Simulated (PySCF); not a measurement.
# How long does HSE06 take for C4H7O2?

C4H7O2 (SMILES COC=C(C)[O-]) has 13 atoms, and is taken here with a charge of −1 and with spin multiplicity 1. An NMR calculation at the HSE06/pcSseg-1 level (137 basis functions) finished in 20 s in PySCF, on 1 thread of an Arm Neoverse V2. Every run below took under a minute.

Neighbour distances: C–O 1.27 to 1.43 Å, C–C 1.36 to 1.55 Å, C–H 1.08 to 1.10 Å. NMR calculations, run with PySCF 2.14.0 (with in-house routines). Settings: density fitting. Hardware for each run: 1 thread of an Arm Neoverse V2.
- HSE06 (pcSseg-1, 137 functions): 20 s; mean C shielding 98.8 ppm, mean H shielding 28.70 ppm, HOMO–LUMO gap 4.65 eV
- X3LYP (6-31G-J, 100 functions): 7.1 s; mean C shielding 100.3 ppm, mean H shielding 30.18 ppm, HOMO–LUMO gap 6.21 eV

No cost ratio is given, since the runs differ in settings.

Each time is the wall time of a single run on a host shared with other jobs, which makes it rough. The results hold for the settings shown, and need not be converged.
